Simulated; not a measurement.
# Timings for C2H2LiSi: PBE0, CCSD(T) and more

C2H2LiSi (SMILES [LiH-][C]#C[SiH]) has 6 atoms, and is taken here with a charge of −1 and with spin multiplicity 3, which need not be its ground state. A run at the CCSD(T)/def2-SVPD level (92 basis functions) finished in 49 s, on 1 thread of an AMD EPYC (Zen 3). Every run below took under a minute.

Neighbour distances include: Si–C 1.77 Å, C–C 1.26 Å, Li–C 2.04 Å, Si–H 1.50 Å. Single points, computed with an electronic-structure code. Settings: unrestricted. Each one ran with 1 thread of an AMD EPYC (Zen 3).
- PBE0 (def2-TZVPD, 152 functions; also forces): 25 s; energy −374.10182 hartree
- MP2 (def2-TZVPPD, 178 functions; 7 frozen orbitals): 19 s; energy −373.63910 hartree, correlation energy −0.42828 hartree
- CCSD(T) (def2-SVPD, 92 functions; 7 frozen orbitals): 49 s; energy −373.42259 hartree, correlation energy −0.40352 hartree

No ratio to PBE0/def2-TZVPD is drawn for MP2/def2-TZVPPD or CCSD(T)/def2-SVPD, since the runs differ in settings. ⟨S²⟩ of the unrestricted determinant reaches 2.20, against 2.00 for a pure spin state.

The CCSD(T)/def2-SVPD run was launched with `dft run input.yaml --threads 1 --pin off --max-ram 2610MiB --events-out events.jsonl --progress --plain --runs-dir runs`.

Times are wall-clock times, each measured once on a shared host, where other jobs can slow it. The times of the program are those of a development build of December 2026. Unless noted, its times include a search for a lower state from other starts. Results belong to these settings; their convergence is not shown here.
